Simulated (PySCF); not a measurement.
C2H8B2O2 at 5 levels of theory: results, times and hardware

C2H8B2O2 (SMILES CBOBOC) has 14 atoms, and is taken here as neutral and with spin multiplicity 1. An NMR calculation at the B3LYP/pcSseg-1 level (142 basis functions) took 7.4 s in PySCF, on 1 thread of an Intel Xeon 6975P-C (Granite Rapids). Every run below took under a minute.

Neighbour distances include: C–O 1.40 Å, B–O 1.34 to 1.35 Å, B–C 1.57 Å, C–H 1.10 Å. NMR calculations, computed with PySCF 2.14.0 (with in-house routines). Settings: pcSseg-1 (142 functions); density fitting. Hardware for each run: 1 thread of an Intel Xeon 6975P-C (Granite Rapids).

Method    Mean C shielding (ppm)  Mean H shielding (ppm)  HOMO–LUMO gap (eV)  Wall time
LDA       145.6                   27.81                   5.47                9.1 s
PBE       145.7                   28.25                   5.62                12 s
B3LYP     145.6                   28.53                   7.64                7.4 s
PBE0      151.0                   28.40                   8.09                7.6 s
mPW1PW91  150.1                   28.46                   8.14                7.4 s

With matching settings and hardware, PBE0 took about 0.62 times as long as PBE. A ratio under one can come from fewer iterations or a quieter host.

Each time is the wall time of a single run on a shared host, where other jobs can slow it. Results belong to these settings; their convergence is not shown here.
